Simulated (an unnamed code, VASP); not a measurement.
# Timings for PtCu19: r²SCAN

The system is a slab of composition PtCu19. A relaxation of the atoms at the r²SCAN+rVV10 level (20 atoms, 6×6×1 k mesh) needed 2.9 min in the unnamed code, on 4 threads of an Intel Xeon Platinum 8488C (Sapphire Rapids).

Starting cell: 20 atoms, edges of 5.040, 5.040 and 20.230 Å, angles of 90°, 90° and 120°. Relaxation of the atoms, run with the unnamed code. Settings: plane waves to 500 eV with PAW (an earlier set); a 6×6×1 k mesh; no spin polarisation. r²SCAN+rVV10 took 2.9 min on 4 threads of an Intel Xeon Platinum 8488C (Sapphire Rapids). Result: no gap.

Another structure of this composition: 20 atoms, edges of 5.132, 5.132 and 20.381 Å, angles of 90°, 90° and 120°. Single point with forces and stress, run with VASP 6.6.1. Settings: plane waves to 520 eV with PAW (Cu, Pt); a 12×12×1 k mesh; no spin polarisation; PBE. Result: no gap, largest force 0.016 eV/Å.

The r²SCAN+rVV10 run was launched with `dft run input.yaml --threads 4 --pin off --max-ram 10240MiB --backend cpu --events-out ev --progress --plain --runs-dir out`.

Each time is the wall time of a single run on a host shared with other jobs, which makes it rough. The unnamed code was a development build of December 2026, and later builds may differ in speed. Results belong to these settings; their convergence is not shown here.
